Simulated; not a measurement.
# The cost of calculations on CH6FSi

CH6FSi has 9 atoms, and is taken here as neutral and with spin multiplicity 2. A geometry optimisation at the B3LYP-D4/def2-SVP level (76 basis functions) finished in 22 s, on 2 threads of an Arm Neoverse V1.

Neighbour distances at the start: Si–C 1.89 Å, Si–H 1.49 to 1.50 Å, F–H 0.93 Å, C–H 1.10 Å. No bond of normal length joins CH5Si and HF, which come within 2.46 Å. Geometry optimisation, computed with an electronic-structure code. Settings: def2-SVP (76 functions); unrestricted. B3LYP-D4 took 22 s on 2 threads of an Arm Neoverse V1. Result: energy −430.82390 hartree, dipole 1.40 D.

Neighbour distances at the start: Si–C 1.90 Å, Si–H 1.50 to 1.51 Å, F–H 0.94 Å, C–H 1.10 to 1.11 Å. No bond of normal length joins CH5Si and HF, which come within 2.66 Å. Geometry optimisation, run with an electronic-structure code. Settings: 6-31G* (61 functions); unrestricted. revPBE took 40 s on 1 thread of an Arm Neoverse V1. Result: energy −430.85409 hartree, dipole 1.37 D.

The B3LYP-D4/def2-SVP run was launched with `dft run input.yaml --threads 2 --pin off --max-ram 3072MiB --backend cpu --events-out ev --progress --plain --runs-dir out`.

Times are wall-clock times, each measured once on a shared host, where other jobs can slow it. The program was a development build of December 2026, and later builds may differ in speed. Unless noted, its times include a search for a lower state from other starts. Results belong to these settings; their convergence is not shown here.
